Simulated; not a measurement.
# What HF and r²SCAN cost for CH2BLiMg

CH2BLiMg (SMILES [Li][Mg][B]=C) has 6 atoms, and is taken here as neutral and with spin multiplicity 1. A run at the r²SCAN-D4/def2-SVP level (65 basis functions) took 4.2 s, on 1 thread of an Intel Xeon at 2.5 GHz (Skylake/Cascade Lake). Every run below took under ten seconds.

Neighbour distances: Mg–B 2.19 Å, Li–Mg 2.60 Å, B–C 1.40 Å, C–H 1.09 to 1.10 Å. Single points, computed with an electronic-structure code. Each one ran with 1 thread of an Intel Xeon at 2.5 GHz (Skylake/Cascade Lake).
- r²SCAN-D4 (def2-SVP, 65 functions; no search from other starts): 4.2 s; energy −271.43720 hartree
- HF (STO-3G, 26 functions): 0.69 s; energy −267.28826 hartree

No cost ratio is given, since the runs differ in settings.

The r²SCAN-D4/def2-SVP run was launched with `dft run input.yaml --threads 1 --pin off --max-ram 2610MiB --events-out events.jsonl --progress --plain --runs-dir runs`.

Times are wall-clock times, each measured once on a host shared with other jobs, which makes it rough. The times of the program are those of a development build of December 2026. Unless noted, its times include a search for a lower state from other starts. Results belong to these settings; their convergence is not shown here.
